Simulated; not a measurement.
# FeAl2: results and run times by method

The system is a crystal of composition FeAl2. A run at the r²SCAN level (3 atoms, 12×12×18 k mesh) needed 51 s, on 1 thread of an Intel Xeon 6975P-C (Granite Rapids).

Cell: 3 atoms, space group P4/mmm, edges of 4.120, 4.120 and 2.675 Å, angles of 90°, 15.14 Å³ per atom. Single points with forces, stress, bands on a path, DOS, Bader charges, populations and fields on a grid, computed with an electronic-structure code. Settings: a 12×12×18 k mesh; no spin polarisation. Each one ran with 1 thread of an Intel Xeon 6975P-C (Granite Rapids).

| Method | Basis | Gap (eV) | Pressure (GPa) | Wall time |
| --- | --- | --- | --- | --- |
| PBE | PAW, 420 eV | none | 0.0 | 41 s |
| PBEsol | PAW, 420 eV | none | −3.3 | 47 s |
| r²SCAN | PAW, 500 eV | none | −2.9 | 51 s |

No ratio to PBE is drawn for r²SCAN, since the runs differ in settings.

The r²SCAN run was launched with `dft run input.yaml --threads 1 --pin off --max-ram 2560MiB --backend cpu --events-out ev --progress --plain --runs-dir out`.

Each time is the wall time of a single run on a shared host, where other jobs can slow it. The program was a development build of December 2026, and later builds may differ in speed. Results belong to these settings; their convergence is not shown here.
